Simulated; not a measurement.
# Timings for CH6F2Si2: PBE, CCSD(T) and more

CH6F2Si2 (SMILES FC(F)[SiH2][SiH3]) has 11 atoms, and is taken here as neutral and with spin multiplicity 1. A run at the CCSD(T)/def2-TZVPP level (261 basis functions) took 2.9 min, on 4 threads of an Arm Neoverse V1. Every run below took under five minutes.

Neighbour distances include: Si–Si 2.34 Å, Si–C 1.93 Å, C–F 1.37 Å, Si–H 1.49 Å. Single points, run with an electronic-structure code. Hardware for each run: 4 threads of an Arm Neoverse V1.

| Method | Basis | Energy (hartree) | Correlation energy (hartree) | HOMO–LUMO gap (eV) | Dipole (D) | Wall time | Notes |
| --- | --- | --- | --- | --- | --- | --- | --- |
| PBE-D4 | def2-TZVPP (261 functions) | −819.94861 | – | 5.96 | 1.47 | 2.6 s | also forces |
| r²SCAN-D4 | def2-TZVPP (261 functions) | −820.32975 | – | 6.52 | 1.57 | 5.5 s | also forces |
| PBE0-D4 | def2-TZVPP (261 functions) | −820.01069 | – | 8.16 | – | 3.4 s |  |
| ωB97M-V | def2-TZVPP (261 functions) | −820.36522 | – | 12.01 | 1.69 | 12 s | also forces |
| ωB97X-V | def2-TZVPP (261 functions) | −820.32126 | – | 12.52 | – | 8.5 s |  |
| B2PLYP | def2-TZVPP (261 functions) | −820.09937 | – | – | – | 5.5 s | 13 frozen orbitals |
| MP2 | def2-QZVPP (491 functions) | −819.22973 | −0.99173 | – | – | 21 s | 13 frozen orbitals |
| CCSD(T) | def2-TZVPP (261 functions) | −819.20642 | −0.99666 | – | – | 2.9 min | 13 frozen orbitals |

On like hardware and at like settings, r²SCAN-D4/def2-TZVPP took about 2.1 times as long as PBE-D4/def2-TZVPP, and ωB97M-V/def2-TZVPP about 4.4 times. No ratio to PBE-D4/def2-TZVPP is drawn for the other higher levels, since the runs differ in settings.

The CCSD(T)/def2-TZVPP run was launched with `dft run in.yaml --threads 4 --pin off --events-out ev --progress --plain --max-ram 10444MiB`.

Times are wall-clock times, each measured once on a host shared with other jobs, which makes it rough. The program was a development build of December 2026, and later builds may differ in speed. Unless noted, its times include a search for a lower state from other starts. The results hold for the settings shown, and need not be converged.
